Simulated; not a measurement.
# The cost of calculations on C2H4OSi

C2H4OSi has 8 atoms, and is taken here as neutral and with spin multiplicity 1. A run at the CCSD(T)/def2-TZVPP level (191 basis functions) needed 24 s, on 2 threads of an Intel Xeon 6975P-C (Granite Rapids). Every run below took under a minute.

Neighbour distances include: Si–C 1.73 to 1.78 Å, C–O 1.51 to 1.58 Å, Si–H 1.48 Å, O–H 0.97 Å. Single points, run with an electronic-structure code. Settings: def2-TZVPP (191 functions). Each run used 2 threads of an Intel Xeon 6975P-C (Granite Rapids).

| Method | Energy (hartree) | Correlation energy (hartree) | HOMO–LUMO gap (eV) | Wall time | Notes |
| --- | --- | --- | --- | --- | --- |
| PBE-D4 | −442.86338 | – | – | 1.4 s |  |
| r²SCAN-D4 | −443.07324 | – | – | 2.6 s |  |
| B3LYP-D4 | −443.21513 | – | – | 2.3 s |  |
| PBE0-D4 | −442.88799 | – | 4.75 | 2.2 s |  |
| ωB97M-V | −443.10537 | – | – | 5.5 s |  |
| CCSD(T) | −442.43261 | −0.74531 | – | 24 s | 8 frozen orbitals |

At the same numerical settings on the same kind of machine, r²SCAN-D4 took about 1.8 times as long as PBE-D4, ωB97M-V about 3.8 times and CCSD(T) about 16 times.

The CCSD(T) run was launched with `dft run in.yaml --threads 2 --pin off --events-out ev --progress --plain --max-ram 4352MiB`.

Times are wall-clock times, each measured once on a host shared with other jobs, which makes it rough. The program was a development build of December 2026, and later builds may differ in speed. Unless noted, its times include a search for a lower state from other starts. Results belong to these settings; their convergence is not shown here.
